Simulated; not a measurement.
# Timings for CHBrGaI: r²SCAN, CCSD(T) and more

CHBrGaI (SMILES Br[CH][Ga+][I]) has 5 atoms, and is taken here with a charge of +1 and with spin multiplicity 2. A run at the CCSD(T)/def2-SVP level (109 basis functions) took 69 s, on 2 threads of an Arm Neoverse V1.

Neighbour distances: Ga–I 2.39 Å, C–Br 1.84 Å, Ga–C 1.90 Å, C–H 1.10 Å. Single points, computed with an electronic-structure code. Settings: unrestricted; core potential. Each one ran with 2 threads of an Arm Neoverse V1.
- PBE0 (def2-TZVPD, 216 functions; also forces): 20 s; energy −4834.57294 hartree
- MP2 (def2-TZVPP, 191 functions; 23 frozen orbitals): 14 s; energy −4831.63977 hartree, correlation energy −1.10005 hartree
- CCSD(T) (def2-SVP, 109 functions; 23 frozen orbitals): 69 s; energy −4830.60154 hartree, correlation energy −0.68235 hartree

No ratio to PBE0/def2-TZVPD is drawn for MP2/def2-TZVPP or CCSD(T)/def2-SVP, since the runs differ in settings.

Another geometry was used too. Neighbour distances: Ga–I 2.53 Å, C–Br 1.82 Å, Ga–C 2.12 Å, C–H 1.09 Å. Single point, run with an electronic-structure code. Settings: def2-SVP (109 functions); unrestricted; no search from other starts; core potential. r²SCAN-D4 took 5.1 s on 2 threads of an Arm Neoverse V1. Result: energy −4834.60442 hartree.

The CCSD(T)/def2-SVP run was launched with `dft run input.yaml --threads 2 --pin off --max-ram 4350MiB --events-out events.jsonl --progress --plain --runs-dir runs`.

Times are wall-clock times, each measured once on a shared host, where other jobs can slow it. The program was a development build of December 2026, and later builds may differ in speed. Unless noted, its times include a search for a lower state from other starts. The results hold for the settings shown, and need not be converged.
